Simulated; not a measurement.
# What PBE and HSE06 cost for PrCl3

The system is a periodic cell of composition PrCl3. A run at the HSE06 level (4 atoms, 4×4×4 k mesh) took 39 min, on 1 thread of an Arm Neoverse V1.

Cell: 4 atoms, edges of 4.243, 5.546 and 7.165 Å, angles of 67.5°, 72.8° and 90°, 36.89 Å³ per atom. Single points, computed with an electronic-structure code. Settings: plane waves to 660 eV with PAW (another set); no spin polarisation. Hardware for each run: 1 thread of an Arm Neoverse V1.
- PBE (6×6×4 mesh; started from an earlier run; also analysis of states): 27 s; gap 4.18 eV
- HSE06 (4×4×4 mesh; also forces, stress, bands on a path, DOS, populations and fields on a grid): 39 min; gap 5.50 eV, pressure −0.3 GPa, largest force 0.089 eV/Å

No ratio is drawn from the two times, since the runs differ in settings.

The HSE06 run was launched with `dft run input.yaml --threads 1 --pin off --max-ram 2816MiB --backend cpu --events-out ev --progress --plain --runs-dir out`.

Times are wall-clock times, each measured once on a host shared with other jobs, which makes it rough. The times of the program are those of a development build of December 2026. Gaps are read on the k mesh, which can miss the band edges. The results hold for the settings shown, and need not be converged.
